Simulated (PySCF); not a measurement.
What PBE and M06-L cost for RaH16O8

RaH16O8 has 25 atoms, and is taken here with a charge of +2 and with spin multiplicity 1. A run at the M06-L level (232 basis functions) needed 40 s in PySCF, on 4 threads of an Intel Xeon 6975P-C (Granite Rapids), building on an earlier run.

Neighbour distances: Ra–O 2.91 Å, O–H 0.97 Å. Single points with forces, computed with PySCF 2.14.0. Settings: Ra CRENBL with ECP78, O def2-SVP, H def2-SVP (232 functions); density fitting; started from an earlier run. Each run used 4 threads of an Intel Xeon 6975P-C (Granite Rapids).

Method  Energy (hartree)  HOMO–LUMO gap (eV)  Wall time
BLYP    −634.58131        6.22                28 s
PBE     −634.11723        6.33                33 s
M06-L   −634.70455        7.54                40 s

No ratio to PBE is drawn for M06-L, because of a start from an earlier run.

The M06-L run was launched with:
    OMP_NUM_THREADS=4 python run.py

Times are wall-clock times, each measured once on a host shared with other jobs, which makes it rough. Results belong to these settings; their convergence is not shown here.
